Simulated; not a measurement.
# CH5ClNOTa at 2 levels of theory: results, times and hardware

CH5ClNOTa (SMILES [CH3][Ta]([NH2])(=[O])[Cl]) has 10 atoms, and is taken here as neutral and with spin multiplicity 1. A geometry optimisation at the B3LYP-D4/def2-SVP level (117 basis functions) took 60 s, on 1 thread of an Arm Neoverse V2.

Neighbour distances at the start include: Ta–Cl 2.35 Å, Ta–O 1.73 Å, Ta–N 1.97 Å, Ta–C 2.16 Å. Geometry optimisations, computed with an electronic-structure code. Settings: def2-SVP (117 functions); core potential. Each run used 1 thread of an Arm Neoverse V2.

| Method | Energy (hartree) | Dipole (D) | Wall time |
| --- | --- | --- | --- |
| PBE-D4 | −687.87781 | 3.78 | 27 s |
| B3LYP-D4 | −688.26757 | 3.84 | 60 s |

No ratio is drawn from the two times, because of possibly different numbers of steps.

The B3LYP-D4 run was launched with `dft run input.yaml --threads 1 --pin off --max-ram 2560MiB --backend cpu --events-out ev --progress --plain --runs-dir out`.

Each time is the wall time of a single run on a host shared with other jobs, which makes it rough. The times of the program are those of a development build of December 2026. Unless noted, its times include a search for a lower state from other starts. Results belong to these settings; their convergence is not shown here.
